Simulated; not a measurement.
# C4H22N6Ni at 3 levels of theory: results, times and hardware

C4H22N6Ni has 33 atoms, and is taken here with a charge of +1 and with spin multiplicity 2. A run at the PBE0-D4/def2-TZVP level (487 basis functions) finished in 2.1 min, on 8 threads of an Arm Neoverse V1. Every run below took under five minutes.

Neighbour distances include: Ni–N 2.16 to 2.19 Å, C–N 1.49 Å, C–C 1.52 Å, N–H 1.03 Å. Single points, run with an electronic-structure code. Settings: def2-TZVP (487 functions); unrestricted; no search from other starts. Hardware for each run: 8 threads of an Arm Neoverse V1.

| Method | Energy (hartree) | Wall time | Notes |
| --- | --- | --- | --- |
| PBE-D4 | −2001.73403 | 48 s | started from an earlier run |
| r²SCAN-D4 | −2002.28119 | 99 s | started from an earlier run |
| PBE0-D4 | −2001.76901 | 2.1 min |  |

No ratio to PBE-D4 is drawn for r²SCAN-D4 or PBE0-D4, because of different settings or a start from an earlier run. ⟨S²⟩ of the unrestricted determinant reaches 1.08, against 0.75 for a pure spin state.

The PBE0-D4 run was launched with `dft run in.yaml --threads 8 --pin off --events-out ev --progress --plain --max-ram 19148MiB`.

Times are wall-clock times, each measured once on a host shared with other jobs, which makes it rough. The times of the program are those of a development build of December 2026. The results hold for the settings shown, and need not be converged.
